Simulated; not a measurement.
# How long does PBE0 take for AlBNHS?

AlBNHS (SMILES [Al][NH]B=S) has 5 atoms, and is taken here as neutral and with spin multiplicity 3, which need not be its ground state. A run at the PBE0/def2-TZVPD level (172 basis functions) took 30 s, on 1 thread of an AMD EPYC (Zen 3). Every run below took under a minute.

Neighbour distances: B–S 1.63 Å, Al–N 1.87 Å, B–N 1.38 Å, N–H 1.02 Å. Single point, computed with an electronic-structure code. Settings: def2-TZVPD (172 functions); unrestricted. PBE0 took 30 s on 1 thread of an AMD EPYC (Zen 3). Result: energy −720.50644 hartree.

Another geometry was used too. Neighbour distances: B–S 1.61 Å, Al–N 1.83 Å, B–N 1.39 Å, N–H 1.02 Å. Single point, run with an electronic-structure code. Settings: def2-SVP (69 functions); unrestricted; no search from other starts. r²SCAN-D4 took 7.2 s on 1 thread of an AMD EPYC (Zen 3). Result: energy −720.45285 hartree.

The PBE0/def2-TZVPD run was launched with `dft run input.yaml --threads 1 --pin off --max-ram 2610MiB --events-out events.jsonl --progress --plain --runs-dir runs`.

Each time is the wall time of a single run on a host shared with other jobs, which makes it rough. The program was a development build of December 2026, and later builds may differ in speed. Unless noted, its times include a search for a lower state from other starts. The results hold for the settings shown, and need not be converged.
